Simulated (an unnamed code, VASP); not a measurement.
# The cost of calculations on Cs3AsI6

The system is a crystal of composition Cs3AsI6. A relaxation of cell and atoms at the r²SCAN+rVV10 level (10 atoms, 4×4×4 k mesh) took 3.8 h in VASP, with 1 MPI rank on an Intel Xeon (Emerald Rapids).

Starting cell: 10 atoms, space group I4/mmm, edges of 9.226 Å, angles of 120.6°, 120.6° and 88.9°, 54.98 Å³ per atom. Relaxation of cell and atoms, run with VASP 6.6.1. Settings: plane waves to 550 eV with PAW (As, Cs_sv, I); a 4×4×4 k mesh; no spin polarisation. r²SCAN+rVV10 took 3.8 h with 1 MPI rank on an Intel Xeon (Emerald Rapids). Result: relaxed volume 56.06 Å³/atom, gap 1.58 eV.

The time of r²SCAN+rVV10 includes a first relaxation with PBE, which took 31 min.

Starting cell: 10 atoms, space group I4/mmm, edges of 9.158 Å, angles of 119.3°, 119.3° and 91.2°, 54.84 Å³ per atom. Relaxation of cell and atoms, computed with the unnamed code. Further output: fields on a grid. Settings: plane waves to 420 eV with PAW; a 4×4×4 k mesh; no spin polarisation; PBEsol. Result: relaxed volume 54.98 Å³/atom, gap 1.53 eV.

Each step of the r²SCAN+rVV10 run was launched with `mpirun -np 1 vasp_std > vasp.out`.

Each time is the wall time of a single run on a host shared with other jobs, which makes it rough. The unnamed code was a development build of December 2026. Gaps are read on the k mesh, which can miss the band edges. The results hold for the settings shown, and need not be converged.
